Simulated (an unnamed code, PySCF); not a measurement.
# Timings for C3H5FO2: r²SCAN and more

C3H5FO2 (SMILES FC1OCCO1) has 11 atoms, and is taken here as neutral and with spin multiplicity 1.

Neighbour distances: C–F 1.40 Å, C–O 1.36 to 1.43 Å, C–C 1.54 Å, C–H 1.09 Å. Single points, computed with the unnamed code. Hardware for each run: 2 threads of an Intel Xeon.
- r²SCAN-D4 (def2-SVP, 109 functions; no search from other starts): 1.5 s; energy −367.14166 hartree
- HF (STO-3G, 35 functions): 0.31 s; energy −360.87278 hartree

No ratio is drawn from the two times, since the runs differ in settings.

Neighbour distances: C–F 1.40 Å, C–O 1.36 to 1.43 Å, C–C 1.54 Å, C–H 1.09 Å. TDDFT calculation with polarisability and fields on a grid, computed with PySCF 2.14.0 (with in-house routines). Settings: def2-SVPD (169 functions); density fitting; PBE0 (6 singlets and 2 triplets). Result: lowest singlet excitation 7.69 eV, HOMO–LUMO gap 8.96 eV.

The r²SCAN-D4/def2-SVP run was launched with `dft run input.yaml --threads 2 --pin off --max-ram 4350MiB --events-out events.jsonl --progress --plain --runs-dir runs`.

Each time is the wall time of a single run on a host shared with other jobs, which makes it rough. The unnamed code was a development build of December 2026, and later builds may differ in speed. Unless noted, its times include a search for a lower state from other starts. Results belong to these settings; their convergence is not shown here.
